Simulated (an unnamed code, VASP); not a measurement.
# Timings for Al16HO23: HSE06 and more

The system is a supercell of composition Al16HO23. A run at the HSE06 level (40 atoms, 1×1×1 shifted k mesh) finished in 10 s in the unnamed code, on one NVIDIA H100 GPU and 4 threads of an AMD EPYC 7R13 (Zen 3).

Cell: 40 atoms, edges of 5.139, 10.279 and 10.279 Å, angles of 55.3°, 8.56 Å³ per atom. Single points with forces, populations and analysis of states, computed with the unnamed code. Settings: a 1×1×1 shifted k mesh; spin-polarised; symmetry off.
- r²SCAN (plane waves to 500 eV with PAW): 27 s on 4 threads of an AMD EPYC 7R13 (Zen 3); gap 1.93 eV, largest force 0.296 eV/Å, net moment 1.00 μB
- HSE06 (plane waves to 420 eV with PAW): 10 s on one NVIDIA H100 GPU and 4 threads of an AMD EPYC 7R13 (Zen 3); gap 2.41 eV, largest force 0.249 eV/Å, net moment 1.00 μB

No cost ratio is given, since the runs differ in hardware and settings.

The cell is the same as above. Single points with forces, stress and populations, computed with VASP 6.6.1. Settings: a 1×1×1 shifted k mesh; spin-polarised; symmetry off. Hardware for each run: 1 MPI rank on a virtual AMD Turin.
- PBEsol (plane waves to 520 eV with PAW (Al, H, O)): gap 1.06 eV, pressure 2.6 GPa, largest force 0.017 eV/Å, net moment 1.00 μB
- r²SCAN (plane waves to 580 eV with PAW (Al, H, O)): gap 1.93 eV, pressure −0.1 GPa, largest force 0.297 eV/Å, net moment 1.00 μB

The HSE06 run was launched with `dft run in.yaml --threads 4 --pin off --max-ram 42750MiB --runs-dir r --events-out ev --progress --plain --backend cuda --devices 0, --max-vram 37GiB`.

Each time is the wall time of a single run on a host shared with other jobs, which makes it rough. Other jobs may have used the GPU too. The unnamed code was a development build of December 2026, and later builds may differ in speed. With spin, its times can include a search for a lower state. Gaps lie between the cell's highest filled and lowest empty level on the k mesh. The 1×1×1 mesh is coarse, and a denser one would cost more. Results belong to these settings; their convergence is not shown here.
